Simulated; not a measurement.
# The cost of calculations on CHGeP

CHGeP has 4 atoms, and is taken here as neutral and with spin multiplicity 5, which need not be its ground state. A run at the CCSDT(Q)/cc-pVTZ level (121 basis functions) needed 3.2 min, on one NVIDIA H100 GPU and 2 threads of an AMD EPYC 7R13 (Zen 3). Every run below took under five minutes.

Neighbour distances: Ge–P 2.25 Å, C–P 1.55 Å, C–H 1.07 Å. Single points, computed with an electronic-structure code. Settings: unrestricted.

| Method | Basis | Energy (hartree) | Correlation energy (hartree) | Dipole (D) | Wall time | Hardware | Notes |
| --- | --- | --- | --- | --- | --- | --- | --- |
| PBE | cc-pVTZ (121 functions) | −2456.32587 | – | – | 7.5 s | 1 × NVIDIA H100 + 2 threads, AMD EPYC 7R13 (Zen 3) |  |
| r²SCAN | cc-pVTZ (121 functions) | −2456.79342 | – | 1.99 | 9.0 s | 1 × NVIDIA H100 + 2 threads, AMD EPYC 7R13 (Zen 3) | also forces |
| HF | cc-pVTZ (121 functions) | −2454.39204 | – | – | 29 s | 1 thread, AMD EPYC 7R13 (Zen 3) |  |
| B3LYP | cc-pVTZ (121 functions) | −2456.90888 | – | – | 9.0 s | 1 × NVIDIA H100 + 2 threads, AMD EPYC 7R13 (Zen 3) |  |
| r²SCAN0 | cc-pVTZ (121 functions) | −2456.76628 | – | – | 12 s | 1 × NVIDIA H100 + 2 threads, AMD EPYC 7R13 (Zen 3) |  |
| ωB97M-V | cc-pVTZ (121 functions) | −2456.68767 | – | 1.76 | 11 s | 1 × NVIDIA H100 + 2 threads, AMD EPYC 7R13 (Zen 3) | also forces |
| B2PLYP | cc-pVTZ (121 functions) | −2456.26939 | – | – | 10 s | 1 × NVIDIA H100 + 2 threads, AMD EPYC 7R13 (Zen 3) | 20 frozen orbitals |
| MP2 | cc-pVDZ (64 functions) | −2454.54497 | −0.25310 | – | 12 s | 1 thread, Arm Neoverse V2 | 15 frozen orbitals; density fitting; also forces |
| RPA@PBE | cc-pVTZ (121 functions) | −2454.93860 | −0.59210 | – | 11 s | 1 × NVIDIA H100 + 2 threads, AMD EPYC 7R13 (Zen 3) | 20 frozen orbitals |
| CCSD(T) | cc-pVTZ (121 functions) | −2454.75910 | −0.36703 | – | 33 s | 1 × NVIDIA H100 + 2 threads, AMD EPYC 7R13 (Zen 3) | 20 frozen orbitals; also forces |
| CCSDT(Q) | cc-pVTZ (121 functions) | −2454.77095 | −0.37887 | – | 3.2 min | 1 × NVIDIA H100 + 2 threads, AMD EPYC 7R13 (Zen 3) | 20 frozen orbitals |

No ratio to PBE/cc-pVTZ is drawn for the higher levels, because of different hardware or settings or searches for a lower state. ⟨S²⟩ of the unrestricted determinant reaches 6.20, against 6.00 for a pure spin state. CCSDT(Q)/cc-pVTZ lies 11.85 millihartree below CCSD(T)/cc-pVTZ.

The CCSDT(Q)/cc-pVTZ run was launched with `dft run in.yaml --threads 2 --pin off --events-out ev --progress --plain --max-ram 24576MiB --backend cuda --devices 0, --max-vram 18GiB`.

Each time is the wall time of a single run on a shared host, where other jobs can slow it. Other jobs may have used the GPU too. The program was a development build of December 2026, and later builds may differ in speed. Unless noted, its times include a search for a lower state from other starts. The results hold for the settings shown, and need not be converged.
